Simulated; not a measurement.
# How long does CCSD(T) take for C3H7FGe?

C3H7FGe (SMILES C=C[CH2][GeH2][F]) has 12 atoms, and is taken here as neutral and with spin multiplicity 1. A run at the CCSD(T)/def2-TZVPP level (270 basis functions) finished in 6.4 min, on 4 threads of an Arm Neoverse V1. Every run below took under ten minutes.

Neighbour distances include: Ge–F 1.75 Å, Ge–C 1.96 Å, C–C 1.33 to 1.49 Å, Ge–H 1.54 Å. Single points, run with an electronic-structure code. Each one ran with 4 threads of an Arm Neoverse V1.

| Method | Basis | Energy (hartree) | Correlation energy (hartree) | HOMO–LUMO gap (eV) | Dipole (D) | Wall time | Notes |
| --- | --- | --- | --- | --- | --- | --- | --- |
| LDA | def2-TZVPP (270 functions) | −2290.55455 | – | 4.97 | – | 1.6 s |  |
| revPBE-D4 | def2-TZVPP (270 functions) | −2295.27238 | – | 5.10 | – | 2.5 s |  |
| B97M-V | def2-TZVPP (270 functions) | −2295.06148 | – | 5.51 | – | 13 s |  |
| r²SCAN-D4 | def2-TZVPP (270 functions) | −2295.35643 | – | 5.49 | 2.19 | 6.5 s | also forces |
| HSE06-D4 | def2-TZVPP (270 functions) | −2294.96805 | – | 6.32 | – | 4.3 s |  |
| LC-ωPBE | def2-TZVPP (270 functions) | −2295.07464 | – | 12.01 | – | 3.2 s |  |
| PBE0-D4 | def2-TZVPP (270 functions) | −2294.97953 | – | 7.09 | – | 4.0 s |  |
| B2PLYP | def2-TZVPP (270 functions) | −2294.94668 | – | – | – | 8.0 s | 13 frozen orbitals |
| MP2 | def2-QZVPP (527 functions) | −2293.97083 | −1.32664 | – | – | 34 s | 13 frozen orbitals |
| RPA@PBE | def2-TZVPP (270 functions) | −2294.13673 | −1.61627 | – | – | 7.0 s | 13 frozen orbitals |
| CCSD(T) | def2-TZVPP (270 functions) | −2293.67287 | −1.08105 | – | – | 6.4 min | 13 frozen orbitals |

On like hardware and at like settings, B2PLYP/def2-TZVPP took about 5.2 times as long as LDA/def2-TZVPP, RPA@PBE/def2-TZVPP about 4.5 times and CCSD(T)/def2-TZVPP about 250 times. No ratio to LDA/def2-TZVPP is drawn for r²SCAN-D4/def2-TZVPP or MP2/def2-QZVPP, since the runs differ in settings.

The CCSD(T)/def2-TZVPP run was launched with `dft run in.yaml --threads 4 --pin off --events-out ev --progress --plain --max-ram 10444MiB`.

Times are wall-clock times, each measured once on a shared host, where other jobs can slow it. The program was a development build of December 2026, and later builds may differ in speed. Unless noted, its times include a search for a lower state from other starts. The results hold for the settings shown, and need not be converged.
